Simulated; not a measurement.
Ti8Pt10O16 at 2 levels of theory: results, times and hardware

The system is an interface cell of composition Ti8Pt10O16. A run at the HSE06 level (34 atoms, 4×4×1 k mesh) needed 5.6 min, on 8 threads of an Intel Xeon Platinum 8259CL (Cascade Lake), building on an earlier run. Every run below took under ten minutes.

Cell: 34 atoms, edges of 3.785, 3.785 and 29.706 Å, angles of 90°. Single points, run with an electronic-structure code. Settings: plane waves to 420 eV with PAW; no spin polarisation.

Method  k mesh  Gap (eV)  Wall time  Hardware                                                Notes
PBE     8×8×1   none      51 s       8 threads, Intel Xeon Platinum 8488C (Sapphire Rapids)
HSE06   4×4×1   none      5.6 min    8 threads, Intel Xeon Platinum 8259CL (Cascade Lake)    started from an earlier run

No ratio is drawn from the two times, since the runs differ in hardware and settings.

The HSE06 run was launched with:
    dft run input.yaml --threads 8 --pin off --max-ram 23552MiB --backend cpu --events-out ev --progress --plain --runs-dir out

Times are wall-clock times, each measured once on a host shared with other jobs, which makes it rough. The program was a development build of December 2026, and later builds may differ in speed. The results hold for the settings shown, and need not be converged.
